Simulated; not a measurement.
# The cost of calculations on ZnSe

The system is a periodic cell of composition ZnSe. A run at the HSE06 level (24 atoms, 1×1×1 shifted k mesh) finished in 16 s, on one NVIDIA H100 GPU and 2 threads of an AMD EPYC 7R13 (Zen 3).

Cell: 24 atoms, space group F-43m, edges of 7.967, 7.967 and 11.950 Å, angles of 60°, 22.35 Å³ per atom. Single points with forces, populations and analysis of states, computed with an electronic-structure code. Settings: a 1×1×1 shifted k mesh; no spin polarisation; symmetry off.
- PBEsol (plane waves to 420 eV with PAW; also stress): 16 s on 2 threads of an AMD EPYC 7R13 (Zen 3); gap 2.37 eV, largest force 0.144 eV/Å
- r²SCAN (plane waves to 500 eV with PAW): 36 s on 2 threads of an AMD EPYC 7R13 (Zen 3); gap 2.98 eV, largest force 0.140 eV/Å
- HSE06 (plane waves to 420 eV with PAW): 16 s on one NVIDIA H100 GPU and 2 threads of an AMD EPYC 7R13 (Zen 3); largest force 0.123 eV/Å

No ratio to PBEsol is drawn for r²SCAN or HSE06, since the runs differ in hardware or settings. At one k point in this cell, the results of HSE06 may be off.

The HSE06 run was launched with `dft run in.yaml --threads 2 --pin off --max-ram 20900MiB --runs-dir r --events-out ev --progress --plain --backend cuda --devices 0, --max-vram 18GiB`.

Times are wall-clock times, each measured once on a host shared with other jobs, which makes it rough. Other jobs may have used the GPU too. The times of the program are those of a development build of December 2026. Gaps are read on the k mesh, which can miss the band edges. The 1×1×1 mesh is coarse, and a denser one would cost more. Results belong to these settings; their convergence is not shown here.
